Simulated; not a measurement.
# MnSi48C48: results and run times by method

The system is a supercell of composition MnSi48C48 with a charge of −1 per cell. A run at the HSE06 level (97 atoms, 1×1×1 shifted k mesh) needed 17 s, on one NVIDIA GB200 GPU and 8 threads of an Arm Neoverse V2.

Cell: 97 atoms, edges of 9.234, 10.663 and 10.076 Å, angles of 90°, 10.23 Å³ per atom. Single point with forces, populations and analysis of states, run with an electronic-structure code. Settings: plane waves to 420 eV with PAW; a 1×1×1 shifted k mesh; no spin polarisation; symmetry off. HSE06 took 17 s on one NVIDIA GB200 GPU and 8 threads of an Arm Neoverse V2. Result: largest force 0.461 eV/Å.

At one k point in this cell, the results of HSE06 may be off.

Starting cell: 97 atoms, edges of 9.234, 10.663 and 10.076 Å, angles of 90°, 10.23 Å³ per atom. Its atoms' positions may differ from those above. Relaxation of the atoms, run with an electronic-structure code. Further output: populations. Settings: plane waves to 420 eV with PAW; a 1×1×1 shifted k mesh; no spin polarisation; symmetry off. PBEsol took 6.3 s on one NVIDIA GB200 GPU and 8 threads of an Arm Neoverse V2. Result: gap 0.28 eV.

The HSE06 run was launched with `dft run in.yaml --threads 8 --pin off --max-ram 118750MiB --runs-dir r --events-out ev --progress --plain --backend cuda --devices 0, --max-vram 170GiB`.

Each time is the wall time of a single run on a shared host, where other jobs can slow it. Other jobs may have used the GPU too. The times of the program are those of a development build of December 2026. Gaps lie between the cell's highest filled and lowest empty level on the k mesh. Results belong to these settings; their convergence is not shown here.
